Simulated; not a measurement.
# The cost of calculations on CH4FNSi

CH4FNSi (SMILES CN=[SiH]F) has 8 atoms, and is taken here as neutral and with spin multiplicity 1. A run at the r²SCAN-D4/def2-SVP level (80 basis functions) finished in 2.0 s, on 2 threads of an Intel Xeon at 2.5 GHz (Skylake/Cascade Lake).

Neighbour distances include: Si–F 1.60 Å, Si–N 1.60 Å, C–N 1.44 Å, Si–H 1.45 Å. Single points, run with an electronic-structure code. Each run used 2 threads of an Intel Xeon at 2.5 GHz (Skylake/Cascade Lake).
- r²SCAN-D4 (def2-SVP, 80 functions; no search from other starts): 2.0 s; energy −484.23543 hartree
- HF (STO-3G, 28 functions): 0.29 s; energy −477.02760 hartree

No cost ratio is given, since the runs differ in settings.

The r²SCAN-D4/def2-SVP run was launched with `dft run input.yaml --threads 2 --pin off --max-ram 4350MiB --events-out events.jsonl --progress --plain --runs-dir runs`.

Times are wall-clock times, each measured once on a host shared with other jobs, which makes it rough. The times of the program are those of a development build of December 2026. Unless noted, its times include a search for a lower state from other starts. The results hold for the settings shown, and need not be converged.
